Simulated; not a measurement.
# Zn4Te4 at 3 levels of theory: results, times and hardware

Zn4Te4 has 8 atoms, and is taken here with a charge of +1 and with spin multiplicity 2. A run at the PBE0-D4/def2-SVP level (228 basis functions) took 36 s, on 4 threads of an Arm Neoverse V1. Every run below took under a minute.

Neighbour distances: Zn–Te 2.47 Å. Single points, run with an electronic-structure code. Settings: def2-SVP (228 functions); unrestricted; no search from other starts; core potential. Each run used 4 threads of an Arm Neoverse V1.

| Method | Energy (hartree) | Wall time | Notes |
| --- | --- | --- | --- |
| PBE-D4 | −8187.59474 | 14 s | started from an earlier run |
| revPBE-D4 | −8188.39286 | 14 s | started from an earlier run |
| PBE0-D4 | −8187.76542 | 36 s |  |

No ratio to PBE-D4 is drawn for PBE0-D4, since the runs differ in settings.

The PBE0-D4 run was launched with `dft run in.yaml --threads 4 --pin off --events-out ev --progress --plain --max-ram 6963MiB`.

Each time is the wall time of a single run on a host shared with other jobs, which makes it rough. The program was a development build of December 2026, and later builds may differ in speed. The results hold for the settings shown, and need not be converged.
